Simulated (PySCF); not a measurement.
# C5H4ClNO: results and run times by method

C5H4ClNO (SMILES Oc1cccc(Cl)n1) has 12 atoms, and is taken here as neutral and with spin multiplicity 1. An NMR calculation at the PBE0/pcSseg-2 level (351 basis functions) finished in 89 s in PySCF, on 1 thread of an Intel Xeon Platinum 8259CL (Cascade Lake). Every run below took under five minutes.

Neighbour distances include: C–Cl 1.73 Å, C–O 1.34 Å, C–N 1.32 Å, C–C 1.38 to 1.39 Å. NMR calculations, computed with PySCF 2.14.0 (with in-house routines). Settings: pcSseg-2 (351 functions); density fitting. Hardware for each run: 1 thread of an Intel Xeon Platinum 8259CL (Cascade Lake).
- KT3: 2.0 min; mean C shielding 49.2 ppm, mean H shielding 25.13 ppm, HOMO–LUMO gap 4.14 eV
- B97-2: 84 s; mean C shielding 42.7 ppm, mean H shielding 24.90 ppm, HOMO–LUMO gap 5.71 eV
- PBE0 (also field gradients): 89 s; mean C shielding 40.6 ppm, mean H shielding 24.73 ppm, HOMO–LUMO gap 5.99 eV
- ωB97X-D: 1.8 min; mean C shielding 39.0 ppm, mean H shielding 24.80 ppm, HOMO–LUMO gap 9.47 eV

On like hardware and at like settings, ωB97X-D took about 0.90 times as long as KT3. A ratio under one can come from fewer iterations or a quieter host. No ratio to KT3 is drawn for PBE0, since the runs differ in settings.

Times are wall-clock times, each measured once on a shared host, where other jobs can slow it. Results belong to these settings; their convergence is not shown here.
